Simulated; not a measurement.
# Timings for C2H7BrGe: r²SCAN, CCSD(T) and more

C2H7BrGe (SMILES C[CH2][GeH2][Br]) has 11 atoms, and is taken here as neutral and with spin multiplicity 1. A run at the CCSD(T)/def2-SVP level (127 basis functions) finished in 8.4 s, on 2 threads of an AMD EPYC 9R45 (Zen 5).

Neighbour distances include: Ge–Br 2.33 Å, Ge–C 1.95 Å, C–C 1.53 Å, Ge–H 1.54 Å. Single points, computed with an electronic-structure code. Hardware for each run: 2 threads of an AMD EPYC 9R45 (Zen 5).

| Method | Basis | Energy (hartree) | Correlation energy (hartree) | HOMO–LUMO gap (eV) | Dipole (D) | Wall time | Notes |
| --- | --- | --- | --- | --- | --- | --- | --- |
| PBE0 | def2-TZVPD (248 functions) | −4730.99909 | – | 7.48 | 2.55 | 4.8 s | also forces |
| MP2 | def2-TZVPP (256 functions) | −4728.56608 | −0.89126 | – | – | 3.3 s | 20 frozen orbitals |
| CCSD(T) | def2-SVP (127 functions) | −4727.81918 | −0.81172 | – | – | 8.4 s | 20 frozen orbitals |

No ratio to PBE0/def2-TZVPD is drawn for MP2/def2-TZVPP or CCSD(T)/def2-SVP, since the runs differ in settings.

Another geometry was used too. Neighbour distances include: Ge–Br 2.28 Å, Ge–C 1.99 Å, C–C 1.52 Å, Ge–H 1.51 to 1.52 Å. Single point, computed with an electronic-structure code. Settings: def2-SVP (127 functions); no search from other starts. r²SCAN-D4 took 0.96 s on 2 threads of an AMD EPYC 9R45 (Zen 5). Result: energy −4730.93055 hartree.

The CCSD(T)/def2-SVP run was launched with `dft run input.yaml --threads 2 --pin off --max-ram 4350MiB --events-out events.jsonl --progress --plain --runs-dir runs`.

Times are wall-clock times, each measured once on a host shared with other jobs, which makes it rough. The times of the program are those of a development build of December 2026. Unless noted, its times include a search for a lower state from other starts. Results belong to these settings; their convergence is not shown here.
